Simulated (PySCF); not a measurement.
# The cost of calculations on H3SCl2

H3SCl2 has 6 atoms, and is taken here with a charge of −1 and with spin multiplicity 1. An NMR calculation at the PBE0/aug-pcSseg-2 level (246 basis functions) finished in 18 s in PySCF, on 1 thread of an Arm Neoverse V2.

Neighbour distances: Cl–H 1.54 to 1.59 Å, S–H 1.36 Å. No bond of normal length joins HCl2 and H2S, which come within 2.44 Å. TDDFT calculation with polarisability, run with PySCF 2.14.0 (with in-house routines). Settings: def2-SVPD (105 functions); density fitting. CAM-B3LYP (6 singlets and 2 triplets) took 5.2 s on 1 thread of an Arm Neoverse V2. Result: lowest singlet excitation 6.07 eV, HOMO–LUMO gap 9.30 eV.

The geometry is the same as above. NMR calculation with field gradients, run with PySCF 2.14.0 (with in-house routines). Settings: aug-pcSseg-2 (246 functions); density fitting. PBE0 took 18 s on 1 thread of an Arm Neoverse V2. Result: mean H shielding 22.24 ppm, HOMO–LUMO gap 6.23 eV.

Each time is the wall time of a single run on a shared host, where other jobs can slow it. Results belong to these settings; their convergence is not shown here.
